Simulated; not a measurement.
# How long does r²SCAN take for MgZrH4?

The system is a crystal of composition MgZrH4. A run at the r²SCAN level (6 atoms, 10×10×6 k mesh) needed 5.2 s, on 1 thread of an Intel Xeon 6975P-C (Granite Rapids). Every run below took under a minute.

Cell: 6 atoms, space group P4/mmm, edges of 3.306, 3.306 and 4.908 Å, angles of 90°, 8.94 Å³ per atom. Single points with forces and stress, computed with an electronic-structure code. Settings: a 10×10×6 k mesh; no spin polarisation. Each one ran with 1 thread of an Intel Xeon 6975P-C (Granite Rapids).
- PBE (plane waves to 420 eV with PAW; also bands on a path, DOS, Bader charges and populations): 29 s; no gap, pressure 0.0 GPa, largest force 0.001 eV/Å
- r²SCAN (plane waves to 500 eV with PAW): 5.2 s; no gap, pressure −0.9 GPa, largest force 0.026 eV/Å

No ratio is drawn from the two times, since the runs differ in settings.

The r²SCAN run was launched with `dft run input.yaml --threads 1 --pin off --max-ram 2560MiB --backend cpu --events-out ev --progress --plain --runs-dir out`.

Each time is the wall time of a single run on a host shared with other jobs, which makes it rough. The program was a development build of December 2026, and later builds may differ in speed. Results belong to these settings; their convergence is not shown here.
